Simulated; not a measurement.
# The cost of calculations on Cs3TlF6

The system is a crystal of composition Cs3TlF6. A run at the r²SCAN level (10 atoms, 6×6×6 k mesh) needed 47 s, on 2 threads of an Arm Neoverse V1. Every run below took under a minute.

Cell: 10 atoms, space group Fm-3m, edges of 6.975 Å, angles of 60°, 23.99 Å³ per atom. Single points with forces and stress, run with an electronic-structure code. Settings: no spin polarisation.
- PBE (plane waves to 420 eV with PAW; 4×4×4 mesh): 6.5 s on 1 thread of an Arm Neoverse V1; gap 3.80 eV, pressure 2.0 GPa, largest force 0.261 eV/Å
- PBEsol (plane waves to 420 eV with PAW; 4×4×4 mesh): 3.5 s on 2 threads of an Arm Neoverse V1; gap 3.71 eV, pressure −0.1 GPa, largest force 0.087 eV/Å
- r²SCAN (plane waves to 500 eV with PAW; 6×6×6 mesh; also Bader charges and fields on a grid): 47 s on 2 threads of an Arm Neoverse V1; gap 4.36 eV, pressure 0.0 GPa, largest force 0.058 eV/Å

No ratio to PBE is drawn for r²SCAN, since the runs differ in hardware and settings.

The r²SCAN run was launched with `dft run input.yaml --threads 2 --pin off --max-ram 4096MiB --backend cpu --events-out ev --progress --plain --runs-dir out`.

Each time is the wall time of a single run on a host shared with other jobs, which makes it rough. The times of the program are those of a development build of December 2026. Gaps are read on the k mesh, which can miss the band edges. The results hold for the settings shown, and need not be converged.
